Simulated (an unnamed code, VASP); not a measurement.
How long does r²SCAN take for W3Si8?

The system is a slab of composition W3Si8. A run at the r²SCAN level (11 atoms, 12×8×1 k mesh) needed 34 min in VASP, with 4 MPI ranks on a virtual AMD Turin.

Cell: 11 atoms, edges of 3.211, 4.515 and 24.890 Å, angles of 90°, 90° and 110.8°. Single point with forces and stress, computed with VASP 6.6.1. Settings: plane waves to 520 eV with PAW (Si, W_sv); a 12×8×1 k mesh; no spin polarisation; symmetry off. r²SCAN took 34 min with 4 MPI ranks on a virtual AMD Turin. Result: no gap, largest force 0.017 eV/Å.

The time of r²SCAN includes a first step with PBE, which took 6.2 min. A busy host probably lengthened the run of r²SCAN.

Starting cell: 11 atoms, edges of 3.211, 4.515 and 24.890 Å, angles of 90°, 90° and 110.8°. Its atoms' positions may differ from those above. Relaxation of the atoms, computed with the unnamed code. Further output: fields on a grid. Settings: plane waves to 500 eV with PAW; a 12×8×1 k mesh; no spin polarisation; r²SCAN. Result: no gap.

Another structure of this composition: 11 atoms, edges of 3.229, 4.548 and 24.950 Å, angles of 90°, 90° and 110.8°. Single point with forces, stress and fields on a grid, run with VASP 6.6.1. Settings: plane waves to 520 eV with PAW (Si, W_sv); an 11×8×1 k mesh; no spin polarisation; symmetry off. PBE took 12 min with 1 MPI rank on an Intel Xeon 6975P-C (Granite Rapids). Result: no gap, largest force 0.981 eV/Å.

The forces show that the atoms are well away from equilibrium. A busy host probably lengthened the run of PBE.

Each step of the r²SCAN (VASP) run was launched with:
    mpirun -np 4 vasp_std > vasp.out

Each time is the wall time of a single run on a shared host, where other jobs can slow it. The results hold for the settings shown, and need not be converged.
